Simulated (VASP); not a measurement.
The cost of calculations on TmCu

The system is a crystal of composition TmCu. A run at the r²SCAN level (2 atoms, 9×9×9 k mesh) finished in 7.0 min in VASP, with 1 MPI rank on an Intel Xeon.

Cell: 2 atoms, space group Pm-3m, edges of 3.292 Å, angles of 90°, 17.83 Å³ per atom. Single points, computed with VASP 6.6.1. Each run used 1 MPI rank on an Intel Xeon.

Method  Basis                 k mesh    Gap (eV)  Pressure (GPa)  Net moment (μB)  Wall time  Notes
LDA     PAW (Cu, Tm), 600 eV  10×10×10  none      3.2             –                54 s       no spin polarisation
r²SCAN  PAW (Cu, Tm), 800 eV  9×9×9     none      10.4            1.61             7.0 min    spin-polarised; also populations and fields on a grid

No ratio is drawn from the two times, since the runs differ in settings. The time of r²SCAN includes a first step with PBE, which took 2.5 min.

Each step of the r²SCAN run was launched with:
    mpirun -np 1 vasp_std > vasp.out

Each time is the wall time of a single run on a shared host, where other jobs can slow it. Some runs may not have reached the lowest state. Results belong to these settings; their convergence is not shown here.
